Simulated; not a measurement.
C8H7B at 3 levels of theory: results, times and hardware

C8H7B (SMILES C#CC1=C(C=C)BC=C1) has 16 atoms, and is taken here as neutral and with spin multiplicity 1. A run at the CCSD(T)/def2-SVP level (161 basis functions) needed 3.1 min, on 2 threads of an Intel Xeon at 2.5 GHz (Skylake/Cascade Lake).

Neighbour distances: C–C 1.22 to 1.51 Å, B–C 1.57 to 1.60 Å, C–H 1.07 to 1.10 Å, B–H 1.21 Å. Single points, run with an electronic-structure code. Each run used 2 threads of an Intel Xeon at 2.5 GHz (Skylake/Cascade Lake).

Method   Basis                       Energy (hartree)  Correlation energy (hartree)  Wall time  Notes
MP2      def2-TZVPP (377 functions)  −333.01745        −1.33141                      84 s       9 frozen orbitals
CCSD(T)  def2-SVP (161 functions)    −332.54249        −1.21823                      3.1 min    9 frozen orbitals

No ratio is drawn from the two times, since the runs differ in settings.

Another geometry was used too. Neighbour distances: C–C 1.20 to 1.49 Å, B–C 1.57 to 1.58 Å, C–H 1.05 to 1.09 Å, B–H 1.16 Å. Single point, run with an electronic-structure code. Settings: def2-SVP (161 functions); no search from other starts. r²SCAN-D4 took 7.5 s on 2 threads of an Intel Xeon at 2.5 GHz (Skylake/Cascade Lake). Result: energy −333.31806 hartree, HOMO–LUMO gap 1.36 eV.

The CCSD(T)/def2-SVP run was launched with:
    dft run input.yaml --threads 2 --pin off --max-ram 5220MiB --events-out events.jsonl --progress --plain --runs-dir runs

Times are wall-clock times, each measured once on a host shared with other jobs, which makes it rough. The times of the program are those of a development build of December 2026. Unless noted, its times include a search for a lower state from other starts. The results hold for the settings shown, and need not be converged.
